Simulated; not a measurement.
What LDA and CCSD(T) cost for CH2OSSe

CH2OSSe (SMILES O=C(S)[SeH]) has 6 atoms, and is taken here as neutral and with spin multiplicity 1. A run at the CCSD(T)/def2-TZVPP level (180 basis functions) finished in 68 s, on 2 threads of an Intel Xeon Platinum 8259CL (Cascade Lake). Every run below took under five minutes.

Neighbour distances include: C–Se 1.94 Å, C–S 1.77 Å, C–O 1.19 Å, Se–H 1.47 Å. Single points, run with an electronic-structure code. Each one ran with 2 threads of an Intel Xeon Platinum 8259CL (Cascade Lake).

Method     Basis                       Energy (hartree)  Correlation energy (hartree)  HOMO–LUMO gap (eV)  Dipole (D)  Wall time  Notes
LDA        def2-TZVPP (180 functions)  −2908.66420       –                             4.11                –           1.7 s
BLYP-D4    def2-TZVPP (180 functions)  −2914.36786       –                             4.12                –           2.3 s
B97M-V     def2-TZVPP (180 functions)  −2913.77509       –                             4.73                –           8.0 s
r²SCAN-D4  def2-TZVPP (180 functions)  −2914.24396       –                             4.63                3.16        6.0 s      also forces
HSE06-D4   def2-TZVPP (180 functions)  −2913.78248       –                             5.46                –           4.5 s
PBE0-D4    def2-TZVPP (180 functions)  −2913.79208       –                             6.24                –           3.9 s
ωB97X-V    def2-TZVPP (180 functions)  −2914.01220       –                             10.72               –           8.5 s
PBE-QIDH   def2-TZVPP (180 functions)  −2913.36226       –                             –                   –           7.0 s      16 frozen orbitals
MP2        def2-QZVPP (333 functions)  −2912.56596       −1.18497                      –                   –           24 s       16 frozen orbitals
RPA@PBE    def2-TZVPP (180 functions)  −2912.56012       −1.30671                      –                   –           4.9 s      16 frozen orbitals
CCSD(T)    def2-TZVPP (180 functions)  −2912.21474       −0.89769                      –                   –           68 s       16 frozen orbitals

At the same numerical settings on the same kind of machine, PBE-QIDH/def2-TZVPP took about 4.1 times as long as LDA/def2-TZVPP, RPA@PBE/def2-TZVPP about 2.9 times and CCSD(T)/def2-TZVPP about 40 times. No ratio to LDA/def2-TZVPP is drawn for r²SCAN-D4/def2-TZVPP or MP2/def2-QZVPP, since the runs differ in settings.

The CCSD(T)/def2-TZVPP run was launched with:
    dft run in.yaml --threads 2 --pin off --events-out ev --progress --plain --max-ram 4352MiB

Each time is the wall time of a single run on a host shared with other jobs, which makes it rough. The program was a development build of December 2026, and later builds may differ in speed. Unless noted, its times include a search for a lower state from other starts. Results belong to these settings; their convergence is not shown here.
